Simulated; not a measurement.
Timings for TiNH4OCl2F: PBE0 and B3LYP

TiNH4OCl2F has 10 atoms, and is taken here as neutral and with spin multiplicity 1. A geometry optimisation at the B3LYP/def2-SVP level (129 basis functions) took 56 s, on 4 threads of an Arm Neoverse V1.

Neighbour distances at the start include: Ti–Cl 2.19 to 2.22 Å, Ti–F 1.80 Å, Ti–N 1.84 Å, O–H 0.97 to 0.99 Å. No bond of normal length joins TiNH2Cl2F and H2O, which come within 2.12 Å. Geometry optimisation, run with an electronic-structure code. Settings: def2-SVP (129 functions). B3LYP took 56 s on 4 threads of an Arm Neoverse V1. Result: energy −2001.81854 hartree, dipole 2.08 D.

Neighbour distances at the start include: Ti–Cl 2.17 to 2.21 Å, Ti–F 1.72 Å, Ti–N 1.98 Å, O–H 0.97 to 0.98 Å. No bond of normal length joins TiNH2Cl2F and H2O, which come within 2.10 Å. Geometry optimisation, run with an electronic-structure code. Settings: def2-SVP (129 functions). PBE0-D4 took 51 s on 4 threads of an Arm Neoverse V1. Result: energy −2001.04520 hartree, dipole 4.03 D.

The B3LYP run was launched with:
    dft run input.yaml --threads 4 --pin off --max-ram 5120MiB --backend cpu --events-out ev --progress --plain --runs-dir out

Each time is the wall time of a single run on a host shared with other jobs, which makes it rough. The program was a development build of December 2026, and later builds may differ in speed. Unless noted, its times include a search for a lower state from other starts. Results belong to these settings; their convergence is not shown here.
